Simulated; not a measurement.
What PBE and PBE0 cost for Ga4Sb5

Ga4Sb5 has 9 atoms, and is taken here with a charge of −1 and with spin multiplicity 1. A run at the PBE0-D4/def2-SVP level (258 basis functions) needed 44 s, on 4 threads of an Arm Neoverse N1.

Neighbour distances: Sb–Sb 2.91 to 2.94 Å, Ga–Sb 2.49 to 2.84 Å, Ga–Ga 2.89 Å. Single points, computed with an electronic-structure code. Settings: def2-SVP (258 functions); no search from other starts; core potential. Hardware for each run: 4 threads of an Arm Neoverse N1.

Method   Energy (hartree)  HOMO–LUMO gap (eV)  Wall time  Notes
PBE-D4   −8898.90383       0.75                13 s       started from an earlier run
PBE0-D4  −8899.09158       1.87                44 s

No ratio is drawn from the two times, since the runs differ in settings.

The starting geometry is the same as above. Geometry optimisation, computed with an electronic-structure code. Settings: def2-SVP (258 functions); no search from other starts; core potential. r²SCAN-D4 took 14 min on 4 threads of an Arm Neoverse N1. Result: energy −8900.54145 hartree, HOMO–LUMO gap 1.02 eV.

The PBE0-D4 run was launched with:
    dft run in.yaml --threads 4 --pin off --events-out ev --progress --plain --max-ram 6963MiB

Times are wall-clock times, each measured once on a shared host, where other jobs can slow it. The program was a development build of December 2026, and later builds may differ in speed. The results hold for the settings shown, and need not be converged.
